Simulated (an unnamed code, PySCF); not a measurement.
What PBE and CCSD(T) cost for C4H6N2

C4H6N2 (SMILES Cc1ncc[nH]1) has 12 atoms, and is taken here as neutral and with spin multiplicity 1. A run at the CCSD(T)/def2-TZVPP level (270 basis functions) finished in 4.7 min in the unnamed code, on 4 threads of an Arm Neoverse V1.

Neighbour distances: C–N 1.31 to 1.37 Å, C–C 1.36 to 1.48 Å, N–H 1.00 Å, C–H 1.08 to 1.09 Å. Single points, run with the unnamed code. Each one ran with 4 threads of an Arm Neoverse V1.

Method      Basis                       Energy (hartree)  Correlation energy (hartree)  HOMO–LUMO gap (eV)  Dipole (D)  Wall time  Notes
LDA         def2-TZVPP (270 functions)  −263.32749        –                             5.13                –           1.5 s
BLYP-D4     def2-TZVPP (270 functions)  −265.56257        –                             5.11                –           2.6 s
B97M-V      def2-TZVPP (270 functions)  −265.63110        –                             5.55                –           9.5 s
r²SCAN-D4   def2-TZVPP (270 functions)  −265.49357        –                             5.53                3.60        6.0 s      also forces
HSE06-D4    def2-TZVPP (270 functions)  −265.32551        –                             6.39                –           3.7 s
PBE0-D4     def2-TZVPP (270 functions)  −265.34049        –                             7.17                –           3.4 s
r²SCANh-D4  def2-TZVPP (270 functions)  −265.48003        –                             6.28                –           6.5 s
PBE-QIDH    def2-TZVPP (270 functions)  −265.28882        –                             –                   –           7.5 s      6 frozen orbitals
MP2         def2-QZVPP (522 functions)  −265.09292        −1.12043                      –                   –           33 s       6 frozen orbitals
RPA@PBE     def2-TZVPP (270 functions)  −265.55705        −1.65128                      –                   –           6.5 s      6 frozen orbitals
CCSD(T)     def2-TZVPP (270 functions)  −265.08530        −1.12463                      –                   –           4.7 min    6 frozen orbitals

At the same numerical settings on the same kind of machine, PBE-QIDH/def2-TZVPP took about 5.0 times as long as LDA/def2-TZVPP, RPA@PBE/def2-TZVPP about 4.3 times and CCSD(T)/def2-TZVPP about 190 times. No ratio to LDA/def2-TZVPP is drawn for r²SCAN-D4/def2-TZVPP or MP2/def2-QZVPP, since the runs differ in settings.

Another geometry was used too. Neighbour distances: C–N 1.31 to 1.37 Å, C–C 1.36 to 1.48 Å, N–H 1.01 Å, C–H 1.07 to 1.09 Å. Single points, computed with PySCF 2.14.0. Settings: def2-SVP (114 functions). Each one ran with 1 thread of an Intel Xeon at 2.7 GHz.

Method   Energy (hartree)  Correlation energy (hartree)  HOMO–LUMO gap (eV)  Dipole (D)  Notes
PBE      −265.01932        –                             5.24                3.55
r²SCAN   −265.19164        –                             5.62                3.63
PBE0     −265.04233        –                             7.31                3.66
B2PLYP   −265.06201        –                             –                   –           6 frozen orbitals
CCSD(T)  −264.59544        −0.93044                      –                   –           6 frozen orbitals

Neighbour distances at the start: C–N 1.33 to 1.38 Å, C–C 1.38 to 1.49 Å, N–H 1.02 Å, C–H 1.09 to 1.11 Å. Geometry optimisations, run with the unnamed code. Each one ran with 4 threads of an Intel Xeon at 2.5 GHz (Skylake/Cascade Lake).

Method     Basis                       Energy (hartree)  Dipole (D)  Wall time
PBE-D4     def2-SVP (114 functions)    −265.03279        3.58        8.4 s
r²SCAN-D4  def2-TZVPP (270 functions)  −265.49374        3.60        63 s
B3LYP-D4   def2-TZVPP (270 functions)  −265.66224        3.59        68 s

No ratio to PBE-D4/def2-SVP is drawn for r²SCAN-D4/def2-TZVPP or B3LYP-D4/def2-TZVPP, since the runs differ in settings.

The CCSD(T)/def2-TZVPP run was launched with:
    dft run in.yaml --threads 4 --pin off --events-out ev --progress --plain --max-ram 10444MiB

Times are wall-clock times, each measured once on a shared host, where other jobs can slow it. The unnamed code was a development build of December 2026, and later builds may differ in speed. Unless noted, its times include a search for a lower state from other starts. The results hold for the settings shown, and need not be converged.
